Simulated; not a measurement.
# Timings for Zr2AgSe3: PBE and r²SCAN

The system is a crystal of composition Zr2AgSe3. A run at the r²SCAN level (6 atoms, 12×12×4 k mesh) finished in 87 s, on 1 thread of an Arm Neoverse V2.

Cell: 6 atoms, space group P-6m2, edges of 3.677, 3.677 and 10.880 Å, angles of 90°, 90° and 120°, 21.23 Å³ per atom. Single points with forces and stress, run with an electronic-structure code. Settings: a 12×12×4 k mesh; no spin polarisation. Hardware for each run: 1 thread of an Arm Neoverse V2.
- PBE (plane waves to 420 eV with PAW; also bands on a path, DOS, Bader charges, populations and fields on a grid): 3.4 min; no gap, pressure 0.0 GPa, largest force 0.000 eV/Å
- r²SCAN (plane waves to 500 eV with PAW): 87 s; no gap, pressure −0.7 GPa, largest force 0.085 eV/Å

No cost ratio is given, since the runs differ in settings.

The r²SCAN run was launched with `dft run input.yaml --threads 1 --pin off --max-ram 2560MiB --backend cpu --events-out ev --progress --plain --runs-dir out`.

Times are wall-clock times, each measured once on a shared host, where other jobs can slow it. The times of the program are those of a development build of December 2026. Results belong to these settings; their convergence is not shown here.
